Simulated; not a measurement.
# What PBE and CCSD(T) cost for C3H7FSi

C3H7FSi (SMILES C=C(F)C[SiH3]) has 12 atoms, and is taken here as neutral and with spin multiplicity 1. A run at the CCSD(T)/def2-TZVPP level (264 basis functions) finished in 3.1 min, on 4 threads of an Arm Neoverse V1. Every run below took under five minutes.

Neighbour distances include: Si–C 1.89 Å, C–F 1.35 Å, C–C 1.32 to 1.48 Å, Si–H 1.48 to 1.49 Å. Single points, computed with an electronic-structure code. Each run used 4 threads of an Arm Neoverse V1.

| Method | Basis | Energy (hartree) | Correlation energy (hartree) | HOMO–LUMO gap (eV) | Dipole (D) | Wall time | Notes |
| --- | --- | --- | --- | --- | --- | --- | --- |
| PBE-D4 | def2-TZVPP (264 functions) | −507.53344 | – | 5.29 | 1.42 | 3.1 s | also forces |
| r²SCAN-D4 | def2-TZVPP (264 functions) | −507.79730 | – | 5.75 | 1.49 | 4.9 s | also forces |
| PBE0-D4 | def2-TZVPP (264 functions) | −507.57862 | – | 7.44 | – | 3.0 s |  |
| ωB97M-V | def2-TZVPP (264 functions) | −507.82524 | – | 11.47 | 1.52 | 12 s | also forces |
| ωB97X-V | def2-TZVPP (264 functions) | −507.82456 | – | 11.90 | – | 8.1 s |  |
| B2PLYP | def2-TZVPP (264 functions) | −507.65071 | – | – | – | 6.0 s | 9 frozen orbitals |
| MP2 | def2-QZVPP (508 functions) | −507.07881 | −0.93443 | – | – | 25 s | 9 frozen orbitals |
| CCSD(T) | def2-TZVPP (264 functions) | −507.07779 | −0.95207 | – | – | 3.1 min | 9 frozen orbitals |

With matching settings and hardware, r²SCAN-D4/def2-TZVPP took about 1.6 times as long as PBE-D4/def2-TZVPP, and ωB97M-V/def2-TZVPP about 3.7 times. No ratio to PBE-D4/def2-TZVPP is drawn for the other higher levels, since the runs differ in settings.

The CCSD(T)/def2-TZVPP run was launched with `dft run in.yaml --threads 4 --pin off --events-out ev --progress --plain --max-ram 10444MiB`.

Each time is the wall time of a single run on a host shared with other jobs, which makes it rough. The times of the program are those of a development build of December 2026. Unless noted, its times include a search for a lower state from other starts. Results belong to these settings; their convergence is not shown here.
